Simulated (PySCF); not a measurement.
# How long does PBE0 take for C2H8F2GeSi?

C2H8F2GeSi (SMILES FC(F)[SiH2][CH2][GeH3]) has 14 atoms, and is taken here as neutral and with spin multiplicity 1. An NMR calculation at the PBE0/pcSseg-1 level (173 basis functions) finished in 40 s in PySCF, on 1 thread of an Arm Neoverse N1.

Neighbour distances include: Ge–C 1.96 Å, Si–C 1.87 to 1.92 Å, C–F 1.36 Å, Ge–H 1.54 Å. NMR calculations, run with PySCF 2.14.0 (with in-house routines). Settings: density fitting. Each run used 1 thread of an Arm Neoverse N1.

| Method | Basis | Mean C shielding (ppm) | Mean H shielding (ppm) | HOMO–LUMO gap (eV) | Wall time | Notes |
| --- | --- | --- | --- | --- | --- | --- |
| KT3 | pcSseg-2 (362 functions) | 124.4 | 28.00 | 6.26 | 2.6 min |  |
| PBE0 | pcSseg-1 (173 functions) | 130.3 | 27.85 | 8.96 | 40 s | continuum solvent, tetrahydrofuran |

No ratio is drawn from the two times, since the runs differ in settings.

Times are wall-clock times, each measured once on a host shared with other jobs, which makes it rough. Results belong to these settings; their convergence is not shown here.
